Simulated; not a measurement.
# Timings for GaSi2H9O: r²SCAN, CCSD(T) and more

GaSi2H9O (SMILES [SiH3][OH+][GaH2-][SiH3]) has 13 atoms, and is taken here as neutral and with spin multiplicity 1. A run at the CCSD(T)/def2-SVP level (127 basis functions) needed 20 s, on 2 threads of an AMD EPYC 7R43 (Zen 3). Every run below took under a minute.

Neighbour distances include: Ga–Si 2.42 Å, Ga–O 2.16 Å, Si–O 1.71 Å, Ga–H 1.57 to 1.59 Å. Single points, computed with an electronic-structure code. Each one ran with 2 threads of an AMD EPYC 7R43 (Zen 3).

| Method | Basis | Energy (hartree) | Correlation energy (hartree) | Wall time | Notes |
| --- | --- | --- | --- | --- | --- |
| MP2 | def2-TZVPP (289 functions) | −2582.05308 | −0.75357 | 12 s | 20 frozen orbitals |
| CCSD(T) | def2-SVP (127 functions) | −2581.44691 | −0.69981 | 20 s | 20 frozen orbitals |

No cost ratio is given, since the runs differ in settings.

Another geometry was used too. Neighbour distances include: Ga–Si 2.38 Å, Ga–O 2.18 Å, Si–O 1.68 Å, Ga–H 1.59 Å. Single point, run with an electronic-structure code. Settings: def2-SVP (127 functions); no search from other starts. r²SCAN-D4 took 1.3 s on 2 threads of an Intel Xeon 6975P-C (Granite Rapids). Result: energy −2583.89164 hartree, HOMO–LUMO gap 5.07 eV.

The CCSD(T)/def2-SVP run was launched with `dft run input.yaml --threads 2 --pin off --max-ram 6090MiB --events-out events.jsonl --progress --plain --runs-dir runs`.

Each time is the wall time of a single run on a shared host, where other jobs can slow it. The program was a development build of December 2026, and later builds may differ in speed. Unless noted, its times include a search for a lower state from other starts. Results belong to these settings; their convergence is not shown here.
